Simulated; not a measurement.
# What PBE and CCSD(T) cost for SiHClF4

SiHClF4 has 7 atoms, and is taken here as neutral and with spin multiplicity 1. A run at the CCSD(T)/def2-TZVPP level (222 basis functions) took 72 s, on 8 threads of an Arm Neoverse V2. Every run below took under five minutes.

Neighbour distances: Si–Cl 2.01 Å, Si–F 1.56 to 1.57 Å, F–H 0.92 Å. No bond of normal length joins SiClF3 and HF, which come within 3.02 Å. The geometry need not be a minimum. Single points, run with an electronic-structure code. Each one ran with 8 threads of an Arm Neoverse V2.

| Method | Basis | Energy (hartree) | Correlation energy (hartree) | HOMO–LUMO gap (eV) | Wall time | Notes |
| --- | --- | --- | --- | --- | --- | --- |
| LDA | def2-TZVPP (222 functions) | −1144.96256 | – | – | 0.50 s |  |
| PBE-D4 | def2-TZVPP (222 functions) | −1149.42649 | – | – | 0.75 s |  |
| B97M-V | def2-TZVPP (222 functions) | −1149.80340 | – | – | 3.2 s |  |
| r²SCAN-D4 | def2-TZVPP (222 functions) | −1149.92767 | – | – | 1.8 s |  |
| HF | STO-3G (39 functions) | −1132.99645 | – | – | 0.10 s |  |
| B3LYP-D4 | def2-TZVPP (222 functions) | −1150.18214 | – | – | 1.2 s |  |
| PBE0-D4 | def2-TZVPP (222 functions) | −1149.49085 | – | 10.65 | 1.3 s |  |
| ωB97M-V | def2-TZVPP (222 functions) | −1150.01165 | – | – | 3.4 s |  |
| B2PLYP | def2-TZVPP (222 functions) | −1149.69158 | – | – | 2.1 s | 14 frozen orbitals |
| MP2 | def2-QZVPP (398 functions) | −1148.73833 | −1.44288 | – | 6.0 s | 14 frozen orbitals |
| RPA@PBE | def2-TZVPP (222 functions) | −1149.15701 | −1.97804 | – | 2.2 s | 14 frozen orbitals |
| CCSD(T) | def2-TZVPP (222 functions) | −1148.62512 | −1.37157 | – | 72 s | 14 frozen orbitals |

At the same numerical settings on the same kind of machine, B2PLYP/def2-TZVPP took about 0.65 times as long as B97M-V/def2-TZVPP, RPA@PBE/def2-TZVPP about 0.70 times and CCSD(T)/def2-TZVPP about 22 times. A ratio under one can come from fewer iterations or a quieter host. No ratio to B97M-V/def2-TZVPP is drawn for MP2/def2-QZVPP, since the runs differ in settings.

The CCSD(T)/def2-TZVPP run was launched with `dft run in.yaml --threads 8 --pin off --events-out ev --progress --plain --max-ram 19148MiB`.

Each time is the wall time of a single run on a shared host, where other jobs can slow it. The program was a development build of December 2026, and later builds may differ in speed. Unless noted, its times include a search for a lower state from other starts. Results belong to these settings; their convergence is not shown here.
